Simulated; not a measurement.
# Timings for Au3In: PBE and r²SCAN

The system is a crystal of composition Au3In. A relaxation of cell and atoms at the r²SCAN level (8 atoms, 7×5×6 k mesh) needed 5.7 min, on 2 threads of an Intel Xeon Platinum 8488C (Sapphire Rapids).

Starting cell: 8 atoms, space group Pmmn, edges of 4.746, 5.864 and 5.168 Å, angles of 90°, 17.98 Å³ per atom. Relaxations of cell and atoms, run with an electronic-structure code. Settings: no spin polarisation.
- PBE (plane waves to 420 eV with PAW; 4×4×4 mesh): 1.9 min on 1 thread of an Arm Neoverse V2; relaxed volume 18.95 Å³/atom, no gap
- r²SCAN (plane waves to 500 eV with PAW (an earlier set); 7×5×6 mesh): 5.7 min on 2 threads of an Intel Xeon Platinum 8488C (Sapphire Rapids); relaxed volume 18.38 Å³/atom, no gap

No ratio is drawn from the two times, since the runs differ in hardware and settings.

The r²SCAN run was launched with `dft run input.yaml --threads 2 --pin off --max-ram 5632MiB --backend cpu --events-out ev --progress --plain --runs-dir out`.

Each time is the wall time of a single run on a shared host, where other jobs can slow it. The times of the program are those of a development build of December 2026. Results belong to these settings; their convergence is not shown here.
